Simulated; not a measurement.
# How long does r²SCAN take for CH5AlFSi?

CH5AlFSi has 9 atoms, and is taken here with a charge of +1 and with spin multiplicity 1. A run at the r²SCAN-D4/def2-SVP level (89 basis functions) finished in 1.3 s, on 1 thread of an Intel Xeon 6975P-C (Granite Rapids). Every run below took under ten seconds.

Neighbour distances include: Al–Si 2.65 Å, Al–F 1.65 Å, Si–C 1.88 Å, Al–H 1.51 to 1.61 Å. Single points, computed with an electronic-structure code. Hardware for each run: 1 thread of an Intel Xeon 6975P-C (Granite Rapids).
- r²SCAN-D4 (def2-SVP, 89 functions; no search from other starts): 1.3 s; energy −672.19344 hartree, HOMO–LUMO gap 3.03 eV
- HF (STO-3G, 33 functions): 0.14 s; energy −662.76981 hartree

No cost ratio is given, since the runs differ in settings.

The r²SCAN-D4/def2-SVP run was launched with `dft run input.yaml --threads 1 --pin off --max-ram 2610MiB --events-out events.jsonl --progress --plain --runs-dir runs`.

Each time is the wall time of a single run on a host shared with other jobs, which makes it rough. The program was a development build of December 2026, and later builds may differ in speed. Unless noted, its times include a search for a lower state from other starts. Results belong to these settings; their convergence is not shown here.
